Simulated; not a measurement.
# C2H6BSi at 6 levels of theory: results, times and hardware

C2H6BSi has 10 atoms, and is taken here with a charge of +1 and with spin multiplicity 1. A run at the CCSD(T)/def2-TZVPP level (219 basis functions) took 63 s, on 2 threads of an Arm Neoverse V1. Every run below took under five minutes.

Neighbour distances: Si–C 1.74 Å, B–C 1.42 to 1.49 Å, Si–H 1.47 Å, C–H 1.09 to 1.10 Å. Single points, run with an electronic-structure code. Settings: def2-TZVPP (219 functions). Each one ran with 2 threads of an Arm Neoverse V1.

| Method | Energy (hartree) | Correlation energy (hartree) | HOMO–LUMO gap (eV) | Wall time | Notes |
| --- | --- | --- | --- | --- | --- |
| PBE-D4 | −393.59876 | – | – | 2.3 s |  |
| r²SCAN-D4 | −393.80652 | – | – | 4.4 s |  |
| B3LYP-D4 | −393.94424 | – | – | 2.8 s |  |
| PBE0-D4 | −393.64483 | – | 5.50 | 3.1 s |  |
| ωB97M-V | −393.82029 | – | – | 10 s |  |
| CCSD(T) | −393.20046 | −0.58399 | – | 63 s | 8 frozen orbitals |

At the same numerical settings on the same kind of machine, r²SCAN-D4 took about 1.9 times as long as PBE-D4, ωB97M-V about 4.4 times and CCSD(T) about 27 times.

The CCSD(T) run was launched with `dft run in.yaml --threads 2 --pin off --events-out ev --progress --plain --max-ram 4352MiB`.

Each time is the wall time of a single run on a shared host, where other jobs can slow it. The times of the program are those of a development build of December 2026. Unless noted, its times include a search for a lower state from other starts. Results belong to these settings; their convergence is not shown here.
